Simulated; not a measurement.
# The cost of calculations on C5H7FO2

C5H7FO2 (SMILES FC12COC(C1)OC2) has 15 atoms, and is taken here as neutral and with spin multiplicity 1. A run at the r²SCAN-D4/def2-SVP level (147 basis functions) took 1.8 s, on 4 threads of an Arm Neoverse V2. Every run below took under ten seconds.

Neighbour distances: C–F 1.36 Å, C–O 1.41 to 1.43 Å, C–C 1.53 to 1.54 Å, C–H 1.09 to 1.10 Å. Single points, run with an electronic-structure code. Hardware for each run: 4 threads of an Arm Neoverse V2.

| Method | Basis | Energy (hartree) | Wall time | Notes |
| --- | --- | --- | --- | --- |
| r²SCAN-D4 | def2-SVP (147 functions) | −444.43882 | 1.8 s | no search from other starts |
| HF | STO-3G (47 functions) | −436.85940 | 0.18 s |  |

No cost ratio is given, since the runs differ in settings.

The r²SCAN-D4/def2-SVP run was launched with `dft run input.yaml --threads 4 --pin off --max-ram 7830MiB --events-out events.jsonl --progress --plain --runs-dir runs`.

Each time is the wall time of a single run on a shared host, where other jobs can slow it. The program was a development build of December 2026, and later builds may differ in speed. Unless noted, its times include a search for a lower state from other starts. Results belong to these settings; their convergence is not shown here.
